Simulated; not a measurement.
# How long does CCSD(T) take for CH3BClF?

CH3BClF has 7 atoms, and is taken here as neutral and with spin multiplicity 1. A run at the CCSD(T)/def2-TZVPP level (177 basis functions) took 35 s, on 2 threads of an Intel Xeon Platinum 8259CL (Cascade Lake). Every run below took under a minute.

Neighbour distances: B–Cl 1.76 Å, B–F 1.32 Å, B–C 1.55 Å, C–H 1.09 to 1.10 Å. Single points, computed with an electronic-structure code. Hardware for each run: 2 threads of an Intel Xeon Platinum 8259CL (Cascade Lake).

| Method | Basis | Energy (hartree) | Correlation energy (hartree) | HOMO–LUMO gap (eV) | Wall time | Notes |
| --- | --- | --- | --- | --- | --- | --- |
| LDA | def2-TZVPP (177 functions) | −622.21841 | – | – | 1.2 s |  |
| PBE-D4 | def2-TZVPP (177 functions) | −624.62286 | – | – | 2.2 s |  |
| B97M-V | def2-TZVPP (177 functions) | −624.86195 | – | – | 8.0 s |  |
| r²SCAN-D4 | def2-TZVPP (177 functions) | −624.89042 | – | – | 4.2 s |  |
| HF | STO-3G (27 functions) | −616.26191 | – | – | 0.15 s |  |
| B3LYP-D4 | def2-TZVPP (177 functions) | −625.03136 | – | – | 2.9 s |  |
| PBE0-D4 | def2-TZVPP (177 functions) | −624.67355 | – | 8.70 | 2.7 s |  |
| ωB97M-V | def2-TZVPP (177 functions) | −624.92108 | – | – | 7.5 s |  |
| B2PLYP | def2-TZVPP (177 functions) | −624.75720 | – | – | 4.7 s | 8 frozen orbitals |
| MP2 | def2-QZVPP (331 functions) | −624.22925 | −0.77055 | – | 16 s | 8 frozen orbitals |
| RPA@PBE | def2-TZVPP (177 functions) | −624.53779 | −1.14245 | – | 4.6 s | 8 frozen orbitals |
| CCSD(T) | def2-TZVPP (177 functions) | −624.20849 | −0.76985 | – | 35 s | 8 frozen orbitals |

At the same numerical settings on the same kind of machine, B2PLYP/def2-TZVPP took about 2.2 times as long as PBE-D4/def2-TZVPP, RPA@PBE/def2-TZVPP about 2.1 times and CCSD(T)/def2-TZVPP about 16 times. No ratio to PBE-D4/def2-TZVPP is drawn for MP2/def2-QZVPP, since the runs differ in settings.

The CCSD(T)/def2-TZVPP run was launched with `dft run in.yaml --threads 2 --pin off --events-out ev --progress --plain --max-ram 4352MiB`.

Times are wall-clock times, each measured once on a host shared with other jobs, which makes it rough. The program was a development build of December 2026, and later builds may differ in speed. Unless noted, its times include a search for a lower state from other starts. The results hold for the settings shown, and need not be converged.
